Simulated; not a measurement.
Ga32As31 at 2 levels of theory: results, times and hardware

The system is a supercell of composition Ga32As31 with a charge of −1 per cell. A run at the HSE06 level (63 atoms, 1×1×1 shifted k mesh) needed 64 s, on one NVIDIA GB300 GPU and 8 threads of an Arm Neoverse V2. Every run below took under five minutes.

Cell: 63 atoms, edges of 11.320 Å, angles of 90°, 23.02 Å³ per atom. Single point with forces, populations and analysis of states, computed with an electronic-structure code. Settings: plane waves to 420 eV with PAW; a 1×1×1 shifted k mesh; no spin polarisation; symmetry off. HSE06 took 64 s on one NVIDIA GB300 GPU and 8 threads of an Arm Neoverse V2. Result: largest force 0.270 eV/Å.

At one k point in this cell, the results of HSE06 may be off.

Starting cell: 63 atoms, edges of 11.320 Å, angles of 90°, 23.02 Å³ per atom. Its atoms' positions may differ from those above. Relaxation of the atoms, run with an electronic-structure code. Further output: populations. Settings: plane waves to 420 eV with PAW; a 1×1×1 shifted k mesh; no spin polarisation; symmetry off. PBEsol took 11 s on one NVIDIA GB300 GPU and 8 threads of an Arm Neoverse V2. Result: gap 0.65 eV.

The HSE06 run was launched with:
    dft run in.yaml --threads 8 --pin off --max-ram 118750MiB --runs-dir r --events-out ev --progress --plain --backend cuda --devices 0,

Times are wall-clock times, each measured once on a shared host, where other jobs can slow it. Other jobs may have used the GPU too. The program was a development build of December 2026, and later builds may differ in speed. Gaps lie between the cell's highest filled and lowest empty level on the k mesh. Results belong to these settings; their convergence is not shown here.
